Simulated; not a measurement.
# The cost of calculations on Sn16HSe16

The system is a supercell of composition Sn16HSe16 with a charge of −1 per cell. A run at the HSE06 level (33 atoms, 1×1×1 shifted k mesh) took 19 s, on one NVIDIA H100 GPU and 2 threads of an AMD EPYC 7R13 (Zen 3), building on an earlier run. Every run below took under a minute.

Cell: 33 atoms, edges of 11.812, 8.416 and 9.117 Å, angles of 90°, 27.46 Å³ per atom. Single points with forces, run with an electronic-structure code. Settings: a 1×1×1 shifted k mesh; no spin polarisation. Hardware for each run: one NVIDIA H100 GPU and 2 threads of an AMD EPYC 7R13 (Zen 3).

| Method | Basis | Gap (eV) | Largest force (eV/Å) | Wall time | Notes |
| --- | --- | --- | --- | --- | --- |
| PBE | PAW (an earlier set), 550 eV | 1.48 | 0.020 | 6.3 s |  |
| r²SCAN | PAW (an earlier set), 500 eV | 1.73 | 0.307 | 4.6 s |  |
| HSE06 | PAW (an earlier set), 420 eV | – | 0.260 | 19 s | started from an earlier run; also populations and analysis of states |

No ratio to PBE is drawn for r²SCAN or HSE06, since the runs differ in settings. At one k point in this cell, the results of HSE06 may be off.

Times are wall-clock times, each measured once on a host shared with other jobs, which makes it rough. Other jobs may have used the GPU too. The program was a development build of December 2026, and later builds may differ in speed. Gaps lie between the cell's highest filled and lowest empty level on the k mesh. The 1×1×1 mesh is coarse, and a denser one would cost more. Results belong to these settings; their convergence is not shown here.
